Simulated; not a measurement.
Timings for C5H9OP: r²SCAN, CCSD(T) and more

C5H9OP (SMILES CP1(=O)C=CCC1) has 16 atoms, and is taken here as neutral and with spin multiplicity 1. A run at the CCSD(T)/def2-SVP level (147 basis functions) finished in 33 s, on 4 threads of an Arm Neoverse V1. Every run below took under a minute.

Neighbour distances: P–O 1.50 Å, C–P 1.81 to 1.84 Å, C–C 1.34 to 1.53 Å, C–H 1.09 to 1.11 Å. Single points, run with an electronic-structure code. Each one ran with 4 threads of an Arm Neoverse V1.

Method   Basis                       Energy (hartree)  Correlation energy (hartree)  Wall time  Notes
MP2      def2-TZVPP (354 functions)  −611.54932        −1.22255                      11 s       11 frozen orbitals
CCSD(T)  def2-SVP (147 functions)    −610.96161        −1.08661                      33 s       11 frozen orbitals

No cost ratio is given, since the runs differ in settings.

Another geometry was used too. Neighbour distances: P–O 1.47 Å, C–P 1.81 to 1.85 Å, C–C 1.32 to 1.53 Å, C–H 1.08 to 1.09 Å. Single point, computed with an electronic-structure code. Settings: def2-SVP (147 functions); no search from other starts. r²SCAN-D4 took 2.2 s on 4 threads of an Arm Neoverse V1. Result: energy −612.04420 hartree.

The CCSD(T)/def2-SVP run was launched with:
    dft run input.yaml --threads 4 --pin off --max-ram 7830MiB --events-out events.jsonl --progress --plain --runs-dir runs

Times are wall-clock times, each measured once on a host shared with other jobs, which makes it rough. The program was a development build of December 2026, and later builds may differ in speed. Unless noted, its times include a search for a lower state from other starts. Results belong to these settings; their convergence is not shown here.
